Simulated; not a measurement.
The cost of calculations on C2HGa

C2HGa has 4 atoms, and is taken here with a charge of +1 and with spin multiplicity 2. A run at the CCSDT(Q)/cc-pVTZ level (117 basis functions) needed 68 s, on one NVIDIA H100 GPU and 2 threads of an AMD EPYC 7R13 (Zen 3). Every run below took under five minutes.

Neighbour distances: Ga–C 2.02 Å, C–C 1.22 Å, C–H 1.07 Å. Single points, computed with an electronic-structure code. Settings: cc-pVTZ (117 functions).

Method    Energy (hartree)  Correlation energy (hartree)  Wall time  Hardware                                            Notes
BLYP      −2001.37790       –                             10 s       1 × NVIDIA H100 + 2 threads, AMD EPYC 7R13 (Zen 3)  unrestricted
PBE       −2000.92757       –                             12 s       1 × NVIDIA H100 + 2 threads, AMD EPYC 7R13 (Zen 3)  unrestricted
r²SCAN    −2001.25692       –                             16 s       1 × NVIDIA H100 + 2 threads, AMD EPYC 7R13 (Zen 3)  unrestricted; also forces
HF        −1999.27475       –                             9.5 s      1 thread, AMD EPYC 7R13 (Zen 3)                     unrestricted
B3LYP     −2001.37247       –                             20 s       1 × NVIDIA H100 + 2 threads, AMD EPYC 7R13 (Zen 3)  unrestricted
PBE0      −2000.96729       –                             8.5 s      1 × NVIDIA H100 + 2 threads, AMD EPYC 7R13 (Zen 3)  unrestricted; also forces
ωB97M-V   −2001.18902       –                             14 s       1 × NVIDIA H100 + 2 threads, AMD EPYC 7R13 (Zen 3)  unrestricted; also forces
B2PLYP    −2000.84839       –                             18 s       1 × NVIDIA H100 + 2 threads, AMD EPYC 7R13 (Zen 3)  16 frozen orbitals; unrestricted
RPA@PBE   −1999.77365       −0.54302                      12 s       1 × NVIDIA H100 + 2 threads, AMD EPYC 7R13 (Zen 3)  16 frozen orbitals; unrestricted
CCSD(T)   −1999.62483       −0.35623                      16 s       1 × NVIDIA H100 + 2 threads, AMD EPYC 7R13 (Zen 3)  16 frozen orbitals; restricted open-shell; also forces
CCSDT(Q)  −1999.62711       −0.35234                      68 s       1 × NVIDIA H100 + 2 threads, AMD EPYC 7R13 (Zen 3)  16 frozen orbitals; unrestricted

No ratio to PBE is drawn for the higher levels, because of different settings or searches for a lower state. ⟨S²⟩ of the unrestricted determinant reaches 0.97, against 0.75 for a pure spin state. The T1 diagnostic reaches 0.052, so coupled cluster is less dependable here than usual.

The CCSDT(Q) run was launched with:
    dft run in.yaml --threads 2 --pin off --events-out ev --progress --plain --max-ram 24576MiB --backend cuda --devices 0, --max-vram 18GiB

Times are wall-clock times, each measured once on a host shared with other jobs, which makes it rough. Other jobs may have used the GPU too. The times of the program are those of a development build of December 2026. Unless noted, its times include a search for a lower state from other starts. Results belong to these settings; their convergence is not shown here.
